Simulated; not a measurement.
# The cost of calculations on Ga64SiAs63H

The system is a supercell of composition Ga64SiAs63H. A run at the HSE06 level (129 atoms, 1×1×1 k mesh) needed 69 s, on one NVIDIA H100 GPU and 4 threads of an AMD EPYC 7R13 (Zen 3), building on an earlier run. Every run below took under five minutes.

Cell: 129 atoms, edges of 16.023 Å, angles of 60°, 22.55 Å³ per atom. Single points with forces, run with an electronic-structure code. Settings: no spin polarisation. Hardware for each run: one NVIDIA H100 GPU and 4 threads of an AMD EPYC 7R13 (Zen 3).

| Method | Basis | k mesh | Gap (eV) | Largest force (eV/Å) | Wall time | Notes |
| --- | --- | --- | --- | --- | --- | --- |
| PBE | PAW (an earlier set), 420 eV | 2×2×2 shifted | 1.07 | 0.053 | 79 s | started from an earlier run; also populations and analysis of states |
| r²SCAN | PAW (an earlier set), 500 eV | 2×2×2 shifted | 1.44 | 0.098 | 25 s |  |
| HSE06 | PAW (an earlier set), 420 eV | 1×1×1 | 1.41 | 0.170 | 69 s | started from an earlier run; also populations and analysis of states |

No ratio to PBE is drawn for r²SCAN or HSE06, since the runs differ in settings.

Each time is the wall time of a single run on a shared host, where other jobs can slow it. Other jobs may have used the GPU too. The times of the program are those of a development build of December 2026. Gaps lie between the cell's highest filled and lowest empty level on the k mesh. The results hold for the settings shown, and need not be converged.
